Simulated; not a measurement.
# What HF and r²SCAN cost for CH6BLiOSi

CH6BLiOSi has 11 atoms, and is taken here as neutral and with spin multiplicity 1. A run at the r²SCAN-D4/def2-SVP level (99 basis functions) took 1.7 s, on 2 threads of an Intel Xeon at 2.7 GHz.

Neighbour distances include: Si–O 1.72 Å, Si–C 1.84 Å, Li–Si 2.63 Å, B–O 1.32 Å. Single points, computed with an electronic-structure code. Each run used 2 threads of an Intel Xeon at 2.7 GHz.
- r²SCAN-D4 (def2-SVP, 99 functions; no search from other starts): 1.7 s; energy −438.55233 hartree
- HF (STO-3G, 35 functions): 0.31 s; energy −432.15340 hartree

No cost ratio is given, since the runs differ in settings.

The r²SCAN-D4/def2-SVP run was launched with `dft run input.yaml --threads 2 --pin off --max-ram 4350MiB --events-out events.jsonl --progress --plain --runs-dir runs`.

Each time is the wall time of a single run on a host shared with other jobs, which makes it rough. The program was a development build of December 2026, and later builds may differ in speed. Unless noted, its times include a search for a lower state from other starts. The results hold for the settings shown, and need not be converged.
